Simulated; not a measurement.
# The cost of calculations on CRh

CRh has 2 atoms, and is taken here with a charge of +1 and with spin multiplicity 1. A run at the PBE0-D4/def2-SVP level (45 basis functions) finished in 0.69 s, on 2 threads of a virtual AMD Turin (Zen 5). Every run below took under ten seconds.

Neighbour distances: Rh–C 1.56 Å. Single points, run with an electronic-structure code. Settings: core potential. Each run used 2 threads of a virtual AMD Turin (Zen 5).

| Method | Basis | Energy (hartree) | Wall time | Notes |
| --- | --- | --- | --- | --- |
| LDA | def2-TZVPP | −147.73348 | 0.71 s |  |
| PBE-D4 | def2-TZVPP | −148.26857 | 0.98 s |  |
| r²SCAN-D4 | def2-TZVPP | −148.29909 | 1.9 s |  |
| B3LYP-D4 | def2-TZVPP | −148.31984 | 1.3 s |  |
| PBE0-D4 | def2-SVP (45 functions) | −148.13798 | 0.69 s |  |
| ωB97M-V | def2-TZVPP | −148.18907 | 3.2 s |  |
| B2PLYP | def2-TZVPP | −148.18296 | 2.6 s | 1 frozen orbital |

On like hardware and at like settings, ωB97M-V/def2-TZVPP took about 1.7 times as long as r²SCAN-D4/def2-TZVPP, and B2PLYP/def2-TZVPP about 1.4 times. No ratio to r²SCAN-D4/def2-TZVPP is drawn for PBE0-D4/def2-SVP, since the runs differ in settings.

The PBE0-D4/def2-SVP run was launched with `dft run input.yaml --threads 2 --pin off --max-ram 5120MiB --backend cpu --events-out ev --progress --plain --runs-dir out`.

Times are wall-clock times, each measured once on a host shared with other jobs, which makes it rough. The program was a development build of December 2026, and later builds may differ in speed. Unless noted, its times include a search for a lower state from other starts. The results hold for the settings shown, and need not be converged.
